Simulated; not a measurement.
# C3H9BGe: results and run times by method

C3H9BGe (SMILES B[C]1([GeH3])CC1) has 14 atoms, and is taken here as neutral and with spin multiplicity 1. A run at the CCSD(T)/def2-SVP level (133 basis functions) finished in 25 s, on 2 threads of an Intel Xeon Platinum 8259CL (Cascade Lake). Every run below took under a minute.

Neighbour distances include: Ge–C 1.99 Å, C–C 1.51 Å, B–C 1.54 Å, Ge–H 1.54 Å. Single points, computed with an electronic-structure code. Each one ran with 2 threads of an Intel Xeon Platinum 8259CL (Cascade Lake).
- MP2 (def2-TZVPP, 298 functions; 13 frozen orbitals): 12 s; energy −2219.75334 hartree, correlation energy −0.87414 hartree
- CCSD(T) (def2-SVP, 133 functions; 13 frozen orbitals): 25 s; energy −2219.28028 hartree, correlation energy −0.81752 hartree

No ratio is drawn from the two times, since the runs differ in settings.

Another geometry was used too. Neighbour distances include: Ge–C 1.98 Å, C–C 1.50 Å, B–C 1.54 Å, Ge–H 1.50 Å. Single point, run with an electronic-structure code. Settings: def2-SVP (133 functions); no search from other starts. r²SCAN-D4 took 2.6 s on 2 threads of an Intel Xeon Platinum 8259CL (Cascade Lake). Result: energy −2221.04911 hartree, HOMO–LUMO gap 4.92 eV.

The CCSD(T)/def2-SVP run was launched with `dft run input.yaml --threads 2 --pin off --max-ram 5220MiB --events-out events.jsonl --progress --plain --runs-dir runs`.

Times are wall-clock times, each measured once on a shared host, where other jobs can slow it. The program was a development build of December 2026, and later builds may differ in speed. Unless noted, its times include a search for a lower state from other starts. Results belong to these settings; their convergence is not shown here.
